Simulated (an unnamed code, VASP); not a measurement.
Timings for TiAg2S3: r²SCAN

The system is a crystal of composition TiAg2S3. A relaxation of cell and atoms at the r²SCAN+rVV10 level (6 atoms, 6×6×6 k mesh) needed 74 min in VASP, with 1 MPI rank on an AMD EPYC (Zen 5).

Starting cell: 6 atoms, space group P6/mmm, edges of 6.161, 6.161 and 3.557 Å, angles of 90°, 90° and 120°, 19.49 Å³ per atom. Relaxation of cell and atoms, run with VASP 6.6.1. Settings: plane waves to 550 eV with PAW (Ag, S, Ti_sv); a 6×6×6 k mesh; no spin polarisation. r²SCAN+rVV10 took 74 min with 1 MPI rank on an AMD EPYC (Zen 5). Result: relaxed volume 20.30 Å³/atom, no gap.

The time of r²SCAN+rVV10 includes a first relaxation with PBE, which took 14 min.

Starting cell: 6 atoms, space group P6/mmm, edges of 6.657, 6.657 and 3.674 Å, angles of 90°, 90° and 120°, 23.50 Å³ per atom. Relaxation of cell and atoms, run with the unnamed code. Settings: plane waves to 420 eV with PAW; a 6×6×6 k mesh; no spin polarisation; PBEsol. Result: relaxed volume 19.49 Å³/atom, no gap.

Each step of the r²SCAN+rVV10 run was launched with:
    mpirun -np 1 vasp_std > vasp.out

Each time is the wall time of a single run on a shared host, where other jobs can slow it. The results hold for the settings shown, and need not be converged.
